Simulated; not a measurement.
# How long does CCSD(T) take for SiNH2?

SiNH2 has 4 atoms, and is taken here as neutral and with spin multiplicity 6, which need not be its ground state. A run at the CCSD(T)/def2-QZVPP level (187 basis functions) needed 14 s, on 4 threads of an Arm Neoverse V2. Every run below took under a minute.

Neighbour distances: Si–N 1.73 Å, N–H 1.00 Å. Single points, run with an electronic-structure code.

| Method | Basis | Energy (hartree) | Correlation energy (hartree) | Wall time | Hardware | Notes |
| --- | --- | --- | --- | --- | --- | --- |
| PBE | cc-pVDZ (42 functions) | −344.82621 | – | 0.75 s | 1 thread, Arm Neoverse V2 | unrestricted |
| revPBE | cc-pVDZ (42 functions) | −344.97138 | – | 0.75 s | 1 thread, Arm Neoverse V2 | unrestricted |
| r²SCAN | cc-pVDZ (42 functions) | −345.00007 | – | 1.8 s | 1 thread, Arm Neoverse V2 | unrestricted |
| HF | cc-pVDZ (42 functions) | −344.22819 | – | 0.68 s | 1 thread, Arm Neoverse V2 | unrestricted |
| B3LYP | cc-pVDZ (42 functions) | −345.05156 | – | 1.1 s | 1 thread, Arm Neoverse V2 | unrestricted |
| PBE0 | cc-pVDZ (42 functions) | −344.86194 | – | 1.1 s | 1 thread, Arm Neoverse V2 | unrestricted |
| ωB97M-V | cc-pVDZ (42 functions) | −344.97642 | – | 4.4 s | 1 thread, Arm Neoverse V2 | unrestricted |
| PBE-QIDH | cc-pVDZ (42 functions) | −344.74617 | – | 0.93 s | 1 thread, Arm Neoverse V2 | 6 frozen orbitals; unrestricted |
| RPA@PBE | cc-pVDZ (42 functions) | −344.54519 | −0.33420 | 0.87 s | 1 thread, Arm Neoverse V2 | 6 frozen orbitals; unrestricted |
| CCSD(T) | cc-pVDZ (42 functions) | −344.43452 | −0.20633 | 1.1 s | 1 thread, Arm Neoverse V2 | 6 frozen orbitals; unrestricted |
| CCSD(T) | def2-TZVPP (101 functions) | −344.53077 | −0.25798 | 15 s | 1 × NVIDIA H100 + 2 threads, AMD EPYC 7R13 (Zen 3) | 6 frozen orbitals; unrestricted |
| CCSD(T) | def2-QZVPP (187 functions) | −344.56272 | −0.27407 | 14 s | 4 threads, Arm Neoverse V2 | 6 frozen orbitals; unrestricted |
| CCSDT(Q) | cc-pVDZ (42 functions) | −344.43551 | −0.20731 | 11 s | 1 thread, Arm Neoverse V2 | 6 frozen orbitals; unrestricted |
| full CI | STO-3G (16 functions) | −340.51492 | – | 0.42 s | 1 thread, Arm Neoverse V2 | 6 frozen orbitals; restricted open-shell; scalar-relativistic; also forces |

No ratio to PBE/cc-pVDZ is drawn for the higher levels, because of different hardware or settings or searches for a lower state. CCSDT(Q)/cc-pVDZ lies 0.99 millihartree below CCSD(T)/cc-pVDZ.

The CCSD(T)/def2-QZVPP run was launched with `dft run in.yaml --threads 4 --pin off --events-out ev --progress --plain --max-ram 9574MiB`.

Each time is the wall time of a single run on a shared host, where other jobs can slow it. Other jobs may have used the GPU too. The times of the program are those of a development build of December 2026. Unless noted, its times include a search for a lower state from other starts. Results belong to these settings; their convergence is not shown here.
